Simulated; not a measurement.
# The cost of calculations on C5H8BBr

C5H8BBr (SMILES BrBC1=CCCC1) has 15 atoms, and is taken here as neutral and with spin multiplicity 1. A run at the CCSD(T)/def2-SVP level (156 basis functions) finished in 40 s, on 4 threads of an Arm Neoverse V2. Every run below took under a minute.

Neighbour distances include: B–Br 1.93 Å, C–C 1.36 to 1.55 Å, B–C 1.53 Å, C–H 1.09 to 1.11 Å. Single points, computed with an electronic-structure code. Each one ran with 4 threads of an Arm Neoverse V2.

| Method | Basis | Energy (hartree) | Correlation energy (hartree) | Wall time | Notes |
| --- | --- | --- | --- | --- | --- |
| MP2 | def2-TZVPP (346 functions) | −2792.39699 | −1.19552 | 9.9 s | 15 frozen orbitals |
| CCSD(T) | def2-SVP (156 functions) | −2791.73601 | −1.08437 | 40 s | 15 frozen orbitals |

No cost ratio is given, since the runs differ in settings.

Another geometry was used too. Neighbour distances include: B–Br 1.87 Å, C–C 1.34 to 1.54 Å, B–C 1.53 Å, C–H 1.08 to 1.09 Å. Single point, computed with an electronic-structure code. Settings: def2-SVP (156 functions); no search from other starts. r²SCAN-D4 took 2.0 s on 4 threads of an Arm Neoverse V2. Result: energy −2793.75305 hartree.

The CCSD(T)/def2-SVP run was launched with `dft run input.yaml --threads 4 --pin off --max-ram 7830MiB --events-out events.jsonl --progress --plain --runs-dir runs`.

Times are wall-clock times, each measured once on a host shared with other jobs, which makes it rough. The times of the program are those of a development build of December 2026. Unless noted, its times include a search for a lower state from other starts. The results hold for the settings shown, and need not be converged.
